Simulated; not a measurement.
The cost of calculations on C3H8AlCl

C3H8AlCl has 13 atoms, and is taken here as neutral and with spin multiplicity 1. A run at the CCSD(T)/def2-TZVPP level (289 basis functions) took 4.2 min, on 4 threads of an Arm Neoverse V1.

Neighbour distances include: Al–Cl 2.38 Å, C–Cl 1.95 Å, Al–C 1.98 Å, C–C 1.50 Å. Single points, run with an electronic-structure code. Each one ran with 4 threads of an Arm Neoverse V1.

Method     Basis                       Energy (hartree)  Correlation energy (hartree)  HOMO–LUMO gap (eV)  Dipole (D)  Wall time  Notes
PBE-D4     def2-TZVPP (289 functions)  −821.33489        –                             4.59                2.30        3.5 s      also forces
r²SCAN-D4  def2-TZVPP (289 functions)  −821.69459        –                             5.13                2.39        7.0 s      also forces
PBE0-D4    def2-TZVPP (289 functions)  −821.41698        –                             6.86                –           4.4 s
ωB97M-V    def2-TZVPP (289 functions)  −821.71092        –                             10.76               2.32        17 s       also forces
ωB97X-V    def2-TZVPP (289 functions)  −821.68437        –                             11.21               –           11 s
B2PLYP     def2-TZVPP (289 functions)  −821.45845        –                             –                   –           8.5 s      13 frozen orbitals
MP2        def2-QZVPP (551 functions)  −820.62082        −0.85967                      –                   –           36 s       13 frozen orbitals
CCSD(T)    def2-TZVPP (289 functions)  −820.63350        −0.89780                      –                   –           4.2 min    13 frozen orbitals

On like hardware and at like settings, r²SCAN-D4/def2-TZVPP took about 2.0 times as long as PBE-D4/def2-TZVPP, and ωB97M-V/def2-TZVPP about 4.7 times. No ratio to PBE-D4/def2-TZVPP is drawn for the other higher levels, since the runs differ in settings.

The CCSD(T)/def2-TZVPP run was launched with:
    dft run in.yaml --threads 4 --pin off --events-out ev --progress --plain --max-ram 10444MiB

Each time is the wall time of a single run on a shared host, where other jobs can slow it. The program was a development build of December 2026, and later builds may differ in speed. Unless noted, its times include a search for a lower state from other starts. Results belong to these settings; their convergence is not shown here.
